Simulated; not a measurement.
SiPHCl at 11 levels of theory: results, times and hardware

SiPHCl has 4 atoms, and is taken here with a charge of +1 and with spin multiplicity 3, which need not be its ground state. A run at the CCSDT(Q)/cc-pVDZ level (59 basis functions) needed 3.0 min, on 1 thread of an Arm Neoverse V2. Every run below took under five minutes.

Neighbour distances: Si–Cl 2.07 Å, Si–P 2.28 Å, P–H 1.43 Å. Single points, run with an electronic-structure code. Settings: unrestricted.

Method    Basis                    Energy (hartree)  Correlation energy (hartree)  Wall time  Hardware                                            Notes
PBE       cc-pVDZ (59 functions)   −1090.82217       –                             1.9 s      1 thread, Arm Neoverse V2
r²SCAN    cc-pVDZ (59 functions)   −1091.22825       –                             4.2 s      1 thread, Arm Neoverse V2
HF        cc-pVDZ (59 functions)   −1089.46433       –                             1.2 s      1 thread, Arm Neoverse V2
B3LYP     cc-pVDZ (59 functions)   −1091.36171       –                             2.5 s      1 thread, Arm Neoverse V2
PBE0      cc-pVDZ (59 functions)   −1090.90976       –                             2.5 s      1 thread, Arm Neoverse V2
ωB97M-V   cc-pVDZ (59 functions)   −1091.24724       –                             12 s       1 thread, Arm Neoverse V2
B2PLYP    cc-pVDZ (59 functions)   −1090.90929       –                             2.8 s      1 thread, Arm Neoverse V2                           15 frozen orbitals
MP2       cc-pVDZ (59 functions)   −1089.75140       −0.28707                      1.1 s      1 thread, Arm Neoverse V2                           15 frozen orbitals
RPA@PBE   cc-pVDZ (59 functions)   −1089.95906       −0.53059                      3.2 s      1 thread, Arm Neoverse V2                           15 frozen orbitals
CCSD(T)   cc-pVDZ (59 functions)   −1089.80676       −0.34244                      6.0 s      1 thread, Arm Neoverse V2                           15 frozen orbitals
CCSD(T)   cc-pVTZ (116 functions)  −1089.95501       −0.44533                      22 s       1 × NVIDIA H100 + 2 threads, AMD EPYC 7R13 (Zen 3)  15 frozen orbitals; also forces
CCSDT(Q)  cc-pVDZ (59 functions)   −1089.80965       −0.34532                      3.0 min    1 thread, Arm Neoverse V2                           15 frozen orbitals

No ratio to PBE/cc-pVDZ is drawn for the higher levels, because of different hardware or settings or searches for a lower state. CCSDT(Q)/cc-pVDZ lies 2.89 millihartree below CCSD(T)/cc-pVDZ.

The CCSDT(Q)/cc-pVDZ run was launched with:
    dft run in.yaml --threads 1 --pin off --events-out ev --progress --plain --max-ram 2393MiB

Each time is the wall time of a single run on a shared host, where other jobs can slow it. Other jobs may have used the GPU too. The program was a development build of December 2026, and later builds may differ in speed. Unless noted, its times include a search for a lower state from other starts. The results hold for the settings shown, and need not be converged.
